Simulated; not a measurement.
# Timings for CCr: PBE, RPA@PBE and more

CCr has 2 atoms, and is taken here as neutral and with spin multiplicity 1. A run at the RPA@PBE/def2-TZVPP level (95 basis functions) took 30 s, on 1 thread of an AMD EPYC 7R13 (Zen 3). Every run below took under a minute.

Neighbour distances: Cr–C 1.51 Å. Single points, run with an electronic-structure code. Settings: def2-QZVPP (150 functions); unrestricted.

| Method | Energy (hartree) | Wall time | Hardware | Notes |
| --- | --- | --- | --- | --- |
| BLYP | −1082.46512 | 20 s | 1 × NVIDIA H100 + 2 threads, AMD EPYC 7R13 (Zen 3) |  |
| PBE | −1082.14574 | 12 s | 1 × NVIDIA H100 + 2 threads, AMD EPYC 7R13 (Zen 3) |  |
| B97M-V | −1082.14187 | 42 s | 1 × NVIDIA H100 + 2 threads, AMD EPYC 7R13 (Zen 3) |  |
| r²SCAN | −1082.35604 | 28 s | 1 × NVIDIA H100 + 2 threads, AMD EPYC 7R13 (Zen 3) |  |
| HF | −1080.95523 | 55 s | 1 thread, AMD EPYC 7R13 (Zen 3) |  |
| B3LYP | −1082.41840 | 18 s | 1 × NVIDIA H100 + 2 threads, AMD EPYC 7R13 (Zen 3) |  |
| PBE0 | −1082.12149 | 4.8 s | 1 × NVIDIA H100 + 2 threads, AMD EPYC 7R13 (Zen 3) |  |
| ωB97M-V | −1082.29851 | 22 s | 1 × NVIDIA H100 + 2 threads, AMD EPYC 7R13 (Zen 3) |  |
| B2PLYP | −1082.08015 | 24 s | 1 × NVIDIA H100 + 2 threads, AMD EPYC 7R13 (Zen 3) | 10 frozen orbitals |

No ratio to PBE is drawn for the higher levels, because of searches for a lower state. ⟨S²⟩ of the unrestricted determinant reaches 2.80, against 0.00 for a pure spin state.

Another geometry was used too. Neighbour distances: Cr–C 1.69 Å. Single points, run with an electronic-structure code. Settings: def2-TZVPP (95 functions); unrestricted. Each run used 1 thread of an AMD EPYC 7R13 (Zen 3).

| Method | Energy (hartree) | Correlation energy (hartree) | Wall time | Notes |
| --- | --- | --- | --- | --- |
| PBE | −1082.10876 | – | 31 s |  |
| RPA@PBE | −1081.43509 | −0.68461 | 30 s | 10 frozen orbitals |

No cost ratio is given, because of searches for a lower state. ⟨S²⟩ of the unrestricted determinant reaches 1.10, against 0.00 for a pure spin state.

The RPA@PBE/def2-TZVPP run was launched with `dft run in.yaml --threads 1 --pin off --events-out ev --progress --plain --max-ram 2816MiB --backend cpu`.

Times are wall-clock times, each measured once on a shared host, where other jobs can slow it. Other jobs may have used the GPU too. The program was a development build of December 2026, and later builds may differ in speed. Unless noted, its times include a search for a lower state from other starts. Results belong to these settings; their convergence is not shown here.
